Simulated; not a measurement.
# How long does CCSD(T) take for C2H2ClFNa?

C2H2ClFNa has 7 atoms, and is taken here as neutral and with spin multiplicity 2. A run at the CCSD(T)/def2-SVP level (85 basis functions) needed 42 s, on 1 thread of an Arm Neoverse V2.

Neighbour distances include: Na–Cl 2.43 Å, Na–F 2.31 Å, C–F 1.35 Å, C–C 1.31 Å. Single points, run with an electronic-structure code. Settings: unrestricted. Each one ran with 1 thread of an Arm Neoverse V2.

| Method | Basis | Energy (hartree) | Correlation energy (hartree) | Wall time | Notes |
| --- | --- | --- | --- | --- | --- |
| MP2 | def2-TZVPP (195 functions) | −798.65551 | −0.88984 | 12 s | 9 frozen orbitals |
| CCSD(T) | def2-SVP (85 functions) | −797.95028 | −0.61003 | 42 s | 9 frozen orbitals |

No ratio is drawn from the two times, since the runs differ in settings. ⟨S²⟩ of the unrestricted determinant reaches 0.97, against 0.75 for a pure spin state.

The CCSD(T)/def2-SVP run was launched with `dft run input.yaml --threads 1 --pin off --max-ram 2610MiB --events-out events.jsonl --progress --plain --runs-dir runs`.

Each time is the wall time of a single run on a shared host, where other jobs can slow it. The times of the program are those of a development build of December 2026. Unless noted, its times include a search for a lower state from other starts. Results belong to these settings; their convergence is not shown here.
